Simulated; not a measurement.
# What HF and r²SCAN cost for C2H4FNaSn

C2H4FNaSn has 9 atoms, and is taken here as neutral and with spin multiplicity 1. A run at the r²SCAN-D4/def2-SVP level (103 basis functions) needed 2.0 s, on 2 threads of an Arm Neoverse V2. Every run below took under ten seconds.

Neighbour distances include: Na–Sn 2.95 Å, Sn–F 2.21 Å, Sn–C 2.25 Å, Na–F 1.94 Å. Single points, computed with an electronic-structure code. Each one ran with 2 threads of an Arm Neoverse V2.
- r²SCAN-D4 (def2-SVP, 103 functions; no search from other starts; core potential): 2.0 s; energy −554.82758 hartree
- HF (STO-3G, 55 functions): 0.40 s; energy −6298.26125 hartree

No cost ratio is given, since the runs differ in settings.

The r²SCAN-D4/def2-SVP run was launched with `dft run input.yaml --threads 2 --pin off --max-ram 4350MiB --events-out events.jsonl --progress --plain --runs-dir runs`.

Times are wall-clock times, each measured once on a shared host, where other jobs can slow it. The program was a development build of December 2026, and later builds may differ in speed. Unless noted, its times include a search for a lower state from other starts. The results hold for the settings shown, and need not be converged.
